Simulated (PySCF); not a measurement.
# C6H14NO: results and run times by method

C6H14NO (SMILES CCNC(C)([O-])CC) has 22 atoms, and is taken here with a charge of −1 and with spin multiplicity 1. An NMR calculation at the PBE0/pcSseg-1 level (206 basis functions) finished in 31 s in PySCF, on 1 thread of an Arm Neoverse V2.

Neighbour distances include: C–O 1.32 Å, C–N 1.45 to 1.53 Å, C–C 1.52 to 1.57 Å, N–H 1.02 Å. NMR calculation, computed with PySCF 2.14.0 (with in-house routines). Settings: pcSseg-1 (206 functions); density fitting. PBE0 took 31 s on 1 thread of an Arm Neoverse V2. Result: mean C shielding 145.0 ppm, mean H shielding 30.27 ppm, HOMO–LUMO gap 5.29 eV.

The geometry is the same as above. Single point, computed with PySCF 2.14.0 (with in-house routines). Settings: ma-def2-SVP (214 functions); density fitting. ωB97X-D3(BJ) took 20 s on 1 thread of an Arm Neoverse V2. Result: energy −366.97084 hartree, HOMO–LUMO gap 7.48 eV.

Each time is the wall time of a single run on a host shared with other jobs, which makes it rough. The results hold for the settings shown, and need not be converged.
